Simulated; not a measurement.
# How long does CCSD(T) take for C4H3N3?

C4H3N3 (SMILES N#Cc1ncc[nH]1) has 10 atoms, and is taken here as neutral and with spin multiplicity 1. A run at the CCSD(T)/def2-SVP level (113 basis functions) needed 20 s, on 2 threads of an Arm Neoverse V2. Every run below took under a minute.

Neighbour distances: C–N 1.16 to 1.37 Å, C–C 1.38 to 1.43 Å, N–H 1.01 Å, C–H 1.09 Å. Single points, run with an electronic-structure code. Each one ran with 2 threads of an Arm Neoverse V2.

| Method | Basis | Energy (hartree) | Correlation energy (hartree) | Wall time | Notes |
| --- | --- | --- | --- | --- | --- |
| MP2 | def2-TZVPP (259 functions) | −317.86448 | −1.20637 | 9.3 s | 7 frozen orbitals |
| CCSD(T) | def2-SVP (113 functions) | −317.35379 | −1.05491 | 20 s | 7 frozen orbitals |

No cost ratio is given, since the runs differ in settings.

Another geometry was used too. Neighbour distances: C–N 1.15 to 1.37 Å, C–C 1.37 to 1.40 Å, N–H 1.01 Å, C–H 1.07 Å. Single point, computed with an electronic-structure code. Settings: def2-SVP (113 functions); no search from other starts. r²SCAN-D4 took 2.4 s on 2 threads of an Arm Neoverse V2. Result: energy −318.04649 hartree, HOMO–LUMO gap 4.60 eV.

The CCSD(T)/def2-SVP run was launched with `dft run input.yaml --threads 2 --pin off --max-ram 5220MiB --events-out events.jsonl --progress --plain --runs-dir runs`.

Each time is the wall time of a single run on a host shared with other jobs, which makes it rough. The program was a development build of December 2026, and later builds may differ in speed. Unless noted, its times include a search for a lower state from other starts. Results belong to these settings; their convergence is not shown here.
